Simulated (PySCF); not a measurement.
C8H9N: results and run times by method

C8H9N (SMILES C=CC1(C#N)C=CCC1) has 18 atoms, and is taken here as neutral and with spin multiplicity 1. A TDDFT calculation at the PBE0/def2-SVPD level (252 basis functions) finished in 2.2 min in PySCF, on 1 thread of an Intel Xeon Platinum 8488C (Sapphire Rapids).

Neighbour distances: C–N 1.14 Å, C–C 1.32 to 1.56 Å, C–H 1.08 to 1.09 Å. TDDFT calculations with polarisability, computed with PySCF 2.14.0 (with in-house routines). Settings: density fitting. Each run used 1 thread of an Intel Xeon Platinum 8488C (Sapphire Rapids).

Method  Basis                      Lowest singlet excitation (eV)  HOMO–LUMO gap (eV)  Wall time  Notes
PBE0    def2-SVPD (252 functions)  6.33                            7.14                2.2 min    6 singlets and 2 triplets; also fields on a grid
WP04    6-31++G** (216 functions)  6.13                            6.17                75 s       6 singlets and 5 triplets; Tamm–Dancoff

No ratio is drawn from the two times, since the runs differ in settings.

Each time is the wall time of a single run on a shared host, where other jobs can slow it. Results belong to these settings; their convergence is not shown here.
